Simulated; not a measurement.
# How long does PBE0 take for CO2Pt?

CO2Pt has 4 atoms, and is taken here with a charge of −1 and with spin multiplicity 2. A run at the PBE0-D4/def2-SVPD level (101 basis functions) took 2.6 s, on 4 threads of an Arm Neoverse V1. Every run below took under a minute.

Neighbour distances: Pt–O 2.32 Å, Pt–C 1.93 Å, C–O 1.21 to 1.25 Å. Single points, computed with an electronic-structure code. Settings: unrestricted; core potential. Hardware for each run: 4 threads of an Arm Neoverse V1.

| Method | Basis | Energy (hartree) | Wall time | Notes |
| --- | --- | --- | --- | --- |
| LDA | def2-TZVPPD | −306.49636 | 6.1 s |  |
| PBE-D4 | def2-TZVPPD | −307.91555 | 12 s |  |
| r²SCAN-D4 | def2-TZVPPD | −308.01547 | 31 s |  |
| B3LYP-D4 | def2-TZVPPD | −308.09410 | 7.2 s |  |
| PBE0-D4 | def2-SVPD (101 functions) | −307.61700 | 2.6 s |  |
| ωB97M-V | def2-TZVPPD | −307.89169 | 46 s |  |
| B2PLYP | def2-TZVPPD | −307.78580 | 13 s | 3 frozen orbitals |

No ratio to PBE-D4/def2-TZVPPD is drawn for the higher levels, because of different settings or searches for a lower state.

The PBE0-D4/def2-SVPD run was launched with `dft run input.yaml --threads 4 --pin off --max-ram 10240MiB --backend cpu --events-out ev --progress --plain --runs-dir out`.

Times are wall-clock times, each measured once on a host shared with other jobs, which makes it rough. The program was a development build of December 2026, and later builds may differ in speed. Unless noted, its times include a search for a lower state from other starts. The results hold for the settings shown, and need not be converged.
